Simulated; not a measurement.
ThBr2: results and run times by method

The system is a crystal of composition ThBr2. A run at the r²SCAN level (3 atoms, 10×10×4 k mesh) needed 11 s, on 2 threads of an Arm Neoverse V2. Every run below took under a minute.

Cell: 3 atoms, space group P-3m1, edges of 3.718, 3.718 and 10.350 Å, angles of 90°, 90° and 120°, 41.29 Å³ per atom. Single points with forces, stress and populations, run with an electronic-structure code. Settings: a 10×10×4 k mesh; no spin polarisation. Each run used 2 threads of an Arm Neoverse V2.

Method  Basis        Gap (eV)  Pressure (GPa)  Largest force (eV/Å)  Wall time  Notes
LDA     PAW, 420 eV  none      −2.9            0.487                 4.1 s
PBEsol  PAW, 420 eV  none      −1.9            0.318                 4.1 s
r²SCAN  PAW, 500 eV  none      0.0             0.028                 11 s       also fields on a grid

No ratio to LDA is drawn for r²SCAN, since the runs differ in settings.

The r²SCAN run was launched with:
    dft run input.yaml --threads 2 --pin off --max-ram 3072MiB --backend cpu --events-out ev --progress --plain --runs-dir out

Times are wall-clock times, each measured once on a shared host, where other jobs can slow it. The program was a development build of December 2026, and later builds may differ in speed. The results hold for the settings shown, and need not be converged.
